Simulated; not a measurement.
CH4Cl2OSn at 11 levels of theory: results, times and hardware

CH4Cl2OSn (SMILES C[O][SnH]([Cl])[Cl]) has 9 atoms, and is taken here as neutral and with spin multiplicity 1. A run at the CCSD(T)/def2-TZVPP level (252 basis functions) took 5.2 min, on 4 threads of an Arm Neoverse V1.

Neighbour distances include: Sn–Cl 2.31 Å, Sn–O 1.94 Å, C–O 1.41 Å, Sn–H 1.69 Å. Single points, run with an electronic-structure code. Settings: core potential. Each run used 4 threads of an Arm Neoverse V1.

Method        Basis                       Energy (hartree)  Correlation energy (hartree)  HOMO–LUMO gap (eV)  Dipole (D)  Wall time  Notes
LDA           def2-TZVPP (252 functions)  −1246.37335       –                             3.98                –           1.6 s
revPBE-D4     def2-TZVPP (252 functions)  −1250.46366       –                             4.16                –           2.6 s
B97M-V        def2-TZVPP (252 functions)  −1250.35146       –                             4.86                –           13 s
r²SCAN-D4     def2-TZVPP (252 functions)  −1250.56843       –                             4.68                1.25        6.5 s      also forces
CAM-B3LYP-D4  def2-TZVPP (252 functions)  −1250.57836       –                             9.12                –           4.7 s
HSE06-D4      def2-TZVPP (252 functions)  −1250.16275       –                             5.86                –           4.6 s
PBE0-D4       def2-TZVPP (252 functions)  −1250.18589       –                             6.64                –           4.2 s
B2PLYP        def2-TZVPP (252 functions)  −1250.05080       –                             –                   –           7.5 s      16 frozen orbitals
MP2           def2-QZVPP (456 functions)  −1249.00837       −1.39201                      –                   –           23 s       16 frozen orbitals
RPA@PBE       def2-TZVPP (252 functions)  −1249.23728       −1.72966                      –                   –           7.0 s      16 frozen orbitals
CCSD(T)       def2-TZVPP (252 functions)  −1248.77271       −1.19069                      –                   –           5.2 min    16 frozen orbitals

With matching settings and hardware, B2PLYP/def2-TZVPP took about 4.8 times as long as LDA/def2-TZVPP, RPA@PBE/def2-TZVPP about 4.5 times and CCSD(T)/def2-TZVPP about 200 times. No ratio to LDA/def2-TZVPP is drawn for r²SCAN-D4/def2-TZVPP or MP2/def2-QZVPP, since the runs differ in settings.

The CCSD(T)/def2-TZVPP run was launched with:
    dft run in.yaml --threads 4 --pin off --events-out ev --progress --plain --max-ram 10444MiB

Each time is the wall time of a single run on a shared host, where other jobs can slow it. The program was a development build of December 2026, and later builds may differ in speed. Unless noted, its times include a search for a lower state from other starts. Results belong to these settings; their convergence is not shown here.
